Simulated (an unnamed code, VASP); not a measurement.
# What HSE06 cost for Be16Zn4O20

The system is an interface cell of composition Be16Zn4O20. A run at the HSE06 level (40 atoms, 3×4×1 k mesh) took 12 s in the unnamed code, on one NVIDIA GB200 GPU and 8 threads of an Arm Neoverse V2.

Cell: 40 atoms, edges of 5.215, 3.230 and 22.174 Å, angles of 90°. Single points with forces, populations and analysis of states, computed with the unnamed code. Settings: a 3×4×1 k mesh; no spin polarisation. Each one ran with one NVIDIA GB200 GPU and 8 threads of an Arm Neoverse V2.
- r²SCAN (plane waves to 500 eV with PAW): 2.6 s; gap 2.79 eV, largest force 0.122 eV/Å
- HSE06 (plane waves to 420 eV with PAW): 12 s; gap 4.10 eV, largest force 0.205 eV/Å

No cost ratio is given, since the runs differ in settings.

Another structure of this composition: 40 atoms, edges of 5.215, 3.230 and 21.460 Å, angles of 90°. Single point with forces and stress, run with VASP 6.6.1. Settings: plane waves to 520 eV with PAW (Be, O, Zn); a 4×6×1 k mesh; no spin polarisation. PBEsol result: gap 1.96 eV, largest force 20.114 eV/Å.

The forces show that the atoms are well away from equilibrium.

The HSE06 run was launched with `dft run in.yaml --threads 8 --pin off --max-ram 118750MiB --runs-dir r --events-out ev --progress --plain --backend cuda --devices 0, --max-vram 170GiB`.

Each time is the wall time of a single run on a host shared with other jobs, which makes it rough. Other jobs may have used the GPU too. The times of the unnamed code are those of a development build of December 2026. Gaps lie between the cell's highest filled and lowest empty level on the k mesh. The results hold for the settings shown, and need not be converged.
